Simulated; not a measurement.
How long does r²SCAN take for CH2F2OS?

CH2F2OS (SMILES OC(F)SF) has 7 atoms, and is taken here as neutral and with spin multiplicity 1. A run at the r²SCAN-D4/def2-SVP level (84 basis functions) needed 3.3 s, on 1 thread of an AMD EPYC (Zen 3). Every run below took under ten seconds.

Neighbour distances include: S–F 1.66 Å, C–S 1.85 Å, C–F 1.37 Å, C–O 1.34 Å. Single points, computed with an electronic-structure code. Each run used 1 thread of an AMD EPYC (Zen 3).

Method     Basis                    Energy (hartree)  Wall time  Notes
r²SCAN-D4  def2-SVP (84 functions)  −711.82455        3.3 s      no search from other starts
HF         STO-3G (31 functions)    −701.60787        0.28 s

No cost ratio is given, since the runs differ in settings.

The r²SCAN-D4/def2-SVP run was launched with:
    dft run input.yaml --threads 1 --pin off --max-ram 2610MiB --events-out events.jsonl --progress --plain --runs-dir runs

Times are wall-clock times, each measured once on a host shared with other jobs, which makes it rough. The program was a development build of December 2026, and later builds may differ in speed. Unless noted, its times include a search for a lower state from other starts. The results hold for the settings shown, and need not be converged.
